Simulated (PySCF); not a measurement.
Timings for C6H18Si4: PBE and PBE0

C6H18Si4 (SMILES CC(C)[SiH]1[SiH2][SiH](C2CC2)[SiH2]1) has 28 atoms, and is taken here as neutral and with spin multiplicity 1. An NMR calculation at the PBE0/pcSseg-1 level (288 basis functions) took 1.7 min in PySCF, on 1 thread of an Arm Neoverse V2. Every run below took under five minutes.

Neighbour distances include: Si–Si 2.37 Å, Si–C 1.87 to 1.91 Å, C–C 1.49 to 1.53 Å, Si–H 1.50 Å. NMR calculations, run with PySCF 2.14.0 (with in-house routines). Settings: pcSseg-1 (288 functions); density fitting. Hardware for each run: 1 thread of an Arm Neoverse V2.

Method  Mean C shielding (ppm)  Mean H shielding (ppm)  HOMO–LUMO gap (eV)  Wall time  Notes
PBE     167.9                   29.22                   4.38                1.7 min
PBE0    174.0                   29.39                   6.13                1.7 min    also field gradients

No cost ratio is given, since the runs differ in settings.

Each time is the wall time of a single run on a host shared with other jobs, which makes it rough. Results belong to these settings; their convergence is not shown here.
